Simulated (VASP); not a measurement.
# What PBE and r²SCAN cost for CrBiO3

The system is a crystal of composition CrBiO3. A run at the r²SCAN+U level (5 atoms, 6×6×6 k mesh) needed 3.5 min in VASP, with 1 MPI rank on an Intel Xeon Platinum 8488C (Sapphire Rapids).

Cell: 5 atoms, space group Pm-3m, edges of 3.957 Å, angles of 90°, 12.39 Å³ per atom. Single points with populations, run with VASP 6.6.1. Settings: plane waves to 600 eV with PAW (Bi_d, Cr_pv, O); spin-polarised. Hardware for each run: 1 MPI rank on an Intel Xeon Platinum 8488C (Sapphire Rapids).
- LDA+U (5×5×5 mesh; U = 5.42 eV on Cr): 57 s; gap 1.17 eV, pressure −15.2 GPa, net moment 3.00 μB
- PBE+U (5×5×5 mesh; U = 5.42 eV on Cr): 54 s; gap 1.40 eV, pressure −3.6 GPa, net moment 3.00 μB
- PBE+U (6×6×6 mesh; U = 5.42 eV on Cr): 43 s; gap 0.82 eV, pressure −3.6 GPa, net moment 3.00 μB

No ratio to PBE+U (5×5×5 mesh) is drawn for LDA+U or PBE+U (6×6×6 mesh), because of different settings or possibly different loads on the hosts. A busy host probably lengthened the run of LDA+U.

Another cell: 5 atoms, space group Pm-3m, edges of 3.880 Å, angles of 90°, 11.68 Å³ per atom. Single point with populations, computed with VASP 6.6.1. Settings: plane waves to 660 eV with PAW (Bi_d, Cr_pv, O); a 6×6×6 k mesh; spin-polarised. r²SCAN+U (U = 5.16 eV on Cr) took 3.5 min with 1 MPI rank on an Intel Xeon Platinum 8488C (Sapphire Rapids). Result: gap 1.29 eV, pressure 2.9 GPa, net moment 3.00 μB.

The time of r²SCAN+U includes a first step with PBE, which took 66 s.

Each step of the r²SCAN+U run was launched with `mpirun -np 1 vasp_std > vasp.out`.

Times are wall-clock times, each measured once on a shared host, where other jobs can slow it. Gaps are read on the k mesh, which can miss the band edges. The results hold for the settings shown, and need not be converged.
